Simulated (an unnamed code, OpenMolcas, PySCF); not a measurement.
# How long does CCSD(T) take for TiCl4?

TiCl4 (SMILES [Cl][Ti]([Cl])([Cl])[Cl]) has 5 atoms, and is taken here as neutral and with spin multiplicity 1. A run at the CCSD(T)/def2-TZVPP level (232 basis functions) took 3.1 min in the unnamed code, on 4 threads of an Arm Neoverse V2.

Neighbour distances: Ti–Cl 2.16 Å. Single points, computed with the unnamed code. Hardware for each run: 4 threads of an Arm Neoverse V2.

| Method | Basis | Energy (hartree) | Correlation energy (hartree) | HOMO–LUMO gap (eV) | Wall time | Notes |
| --- | --- | --- | --- | --- | --- | --- |
| BLYP-D4 | def2-TZVPP (232 functions) | −2690.65927 | – | 3.68 | 2.8 s |  |
| revPBE-D4 | def2-TZVPP (232 functions) | −2690.19879 | – | 3.73 | 2.8 s |  |
| B97M-V | def2-TZVPP (232 functions) | −2689.92733 | – | 4.18 | 11 s |  |
| r²SCAN-D4 | def2-TZVPP (232 functions) | −2690.47560 | – | 4.08 | 7.5 s | also forces |
| BHLYP-D4 | def2-TZVPP (232 functions) | −2690.56385 | – | 8.16 | 6.0 s |  |
| HSE06-D4 | def2-TZVPP (232 functions) | −2689.76304 | – | 5.12 | 5.5 s |  |
| PBE0-D4 | def2-TZVPP (232 functions) | −2689.80174 | – | 5.90 | 5.0 s |  |
| B2PLYP | def2-TZVPP (232 functions) | −2689.93119 | – | – | 8.0 s | 25 frozen orbitals |
| MP2 | def2-QZVPP (373 functions) | −2688.09140 | −1.31117 | – | 16 s | 25 frozen orbitals |
| RPA@PBE | def2-TZVPP (232 functions) | −2688.49870 | −1.90272 | – | 6.0 s | 25 frozen orbitals |
| CCSD(T) | def2-TZVPP (232 functions) | −2688.02247 | −1.30902 | – | 3.1 min | 25 frozen orbitals |

At the same numerical settings on the same kind of machine, B2PLYP/def2-TZVPP took about 2.9 times as long as BLYP-D4/def2-TZVPP, RPA@PBE/def2-TZVPP about 2.1 times and CCSD(T)/def2-TZVPP about 66 times. No ratio to BLYP-D4/def2-TZVPP is drawn for r²SCAN-D4/def2-TZVPP or MP2/def2-QZVPP, since the runs differ in settings.

The geometry is the same as above. Single points, computed with PySCF 2.14.0. Settings: density fitting. Each one ran with 1 thread of an Intel Xeon at 2.3 GHz.

| Method | Basis | Energy (hartree) | Correlation energy (hartree) | HOMO–LUMO gap (eV) | Notes |
| --- | --- | --- | --- | --- | --- |
| PBE-D4 | def2-TZVPP (232 functions) | −2689.66070 | – | 3.72 |  |
| r²SCAN-D4 | def2-TZVPP (232 functions) | −2690.47601 | – | 4.08 |  |
| B3LYP-D4 | def2-TZVPP (232 functions) | −2690.69195 | – | 5.40 |  |
| PBE-QIDH | def2-TZVPP (232 functions) | −2689.34874 | – | – | 25 frozen orbitals |
| MP2 | def2-TZVPP (232 functions) | −2687.91186 | −1.19853 | – | 25 frozen orbitals |
| CCSD(T) | def2-SVP (103 functions) | −2686.87468 | −0.92581 | – | 25 frozen orbitals |

Neighbour distances: Ti–Cl 2.16 Å. The geometry need not be a minimum. Single points, run with the unnamed code.

| Method | Basis | Energy (hartree) | Correlation energy (hartree) | Wall time | Hardware | Notes |
| --- | --- | --- | --- | --- | --- | --- |
| PBE-D4 | def2-TZVPP (232 functions) | −2689.66065 | – | 2.7 s | 4 threads, AMD EPYC 7R13 (Zen 3) |  |
| MP2 | def2-QZVPP (373 functions) | −2688.09140 | −1.31118 | 2.4 s | 1 × NVIDIA H100 + 4 threads, AMD EPYC 7R13 (Zen 3) | 25 frozen orbitals |
| CCSD(T) | def2-TZVPP (232 functions) | −2688.02247 | −1.30902 | 2.7 s | 1 × NVIDIA H100 + 4 threads, AMD EPYC 7R13 (Zen 3) | 25 frozen orbitals |

No ratio to PBE-D4/def2-TZVPP is drawn for MP2/def2-QZVPP or CCSD(T)/def2-TZVPP, since the runs differ in hardware or settings.

Another geometry was used too. Neighbour distances: Ti–Cl 2.11 Å. Single points, computed with OpenMolcas 26.06.

| Method | Basis | Energy (hartree) | Correlation energy (hartree) | HOMO–LUMO gap (eV) | Hardware | Notes |
| --- | --- | --- | --- | --- | --- | --- |
| revPBE | ANO-RCC-VDZ (79 functions) | −2700.24063 | – | 3.98 | 1 thread, Arm Neoverse V1 | DKH4; also forces |
| MP2 | 6-31G (79 functions) | −2686.85944 | −0.44969 | – | 1 thread, Arm Neoverse V2 | 25 frozen orbitals |

The CCSD(T)/def2-TZVPP (CPU) run was launched with `dft run in.yaml --threads 4 --pin off --events-out ev --progress --plain --max-ram 10444MiB`.

Times are wall-clock times, each measured once on a shared host, where other jobs can slow it. Other jobs may have used the GPU too. The times of the unnamed code are those of a development build of December 2026. Unless noted, its times include a search for a lower state from other starts. Results belong to these settings; their convergence is not shown here.
